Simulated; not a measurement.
# C2H3OS at 6 levels of theory: results, times and hardware

C2H3OS has 7 atoms, and is taken here with a charge of −1 and with spin multiplicity 1. A run at the CCSD(T)/def2-TZVPPD level (216 basis functions) took 79 s, on 2 threads of an Arm Neoverse V2.

Neighbour distances: S–O 1.55 Å, C–S 1.72 Å, C–C 1.35 Å, C–H 1.08 to 1.09 Å. Single points, run with an electronic-structure code. Settings: def2-TZVPPD (216 functions). Each one ran with 2 threads of an Arm Neoverse V2.

| Method | Energy (hartree) | Correlation energy (hartree) | HOMO–LUMO gap (eV) | Wall time | Notes |
| --- | --- | --- | --- | --- | --- |
| PBE-D4 | −551.15969 | – | – | 2.1 s |  |
| r²SCAN-D4 | −551.38929 | – | – | 4.4 s |  |
| B3LYP-D4 | −551.52920 | – | – | 3.2 s |  |
| PBE0-D4 | −551.18539 | – | 3.50 | 2.7 s |  |
| ωB97M-V | −551.41543 | – | – | 10 s |  |
| CCSD(T) | −550.71973 | −0.82213 | – | 79 s | 8 frozen orbitals |

On like hardware and at like settings, r²SCAN-D4 took about 2.1 times as long as PBE-D4, ωB97M-V about 4.7 times and CCSD(T) about 37 times. The highest filled level lies above zero in at least one run, where the extra charge is then held only by the finite basis.

The CCSD(T) run was launched with `dft run in.yaml --threads 2 --pin off --events-out ev --progress --plain --max-ram 4352MiB`.

Times are wall-clock times, each measured once on a host shared with other jobs, which makes it rough. The program was a development build of December 2026, and later builds may differ in speed. Unless noted, its times include a search for a lower state from other starts. The results hold for the settings shown, and need not be converged.
